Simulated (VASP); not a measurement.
# Sr8Zr5Ti3O24 at 2 levels of theory: results, times and hardware

The system is a periodic cell of composition Sr8Zr5Ti3O24. A run at the HSE06 level (40 atoms, 1×1×1 k mesh) finished in 4.0 min in VASP, on one NVIDIA H100 GPU and 1 MPI rank on an AMD EPYC 7R13 (Zen 3).

Cell: 40 atoms, space group P1, edges of 8.038 Å, angles of 90°, 12.99 Å³ per atom. Single points with forces and stress, run with VASP 6.6.1. Settings: no spin polarisation.

| Method | Basis | k mesh | Gap (eV) | Pressure (GPa) | Largest force (eV/Å) | Wall time | Hardware | Notes |
| --- | --- | --- | --- | --- | --- | --- | --- | --- |
| PBEsol | PAW (O, Sr_sv, Ti_sv, Zr_sv), 600 eV | 1×1×1 shifted | 3.15 | 0.5 | 0.130 | 23 min | 1 MPI rank, virtual AMD Turin | symmetry off; also fields on a grid |
| HSE06 | PAW (O, Sr_sv, Ti_sv, Zr_sv), 520 eV | 1×1×1 | 4.08 | 2.5 | 1.635 | 4.0 min | 1 × NVIDIA H100 + 1 MPI rank, AMD EPYC 7R13 (Zen 3) | PRECFOCK = Fast |

No cost ratio is given, since the runs differ in hardware and settings. The time of HSE06 includes a first step with PBE, which took 49 s. A busy host probably lengthened the runs of PBEsol and HSE06.

Each step of the HSE06 run was launched with `mpirun -np 1 vasp_gam > vasp.out`.

Each time is the wall time of a single run on a host shared with other jobs, which makes it rough. Other jobs may have used the GPU too. Gaps are read on the k mesh, which can miss the band edges. The 1×1×1 mesh is coarse, and a denser one would cost more. Results belong to these settings; their convergence is not shown here.
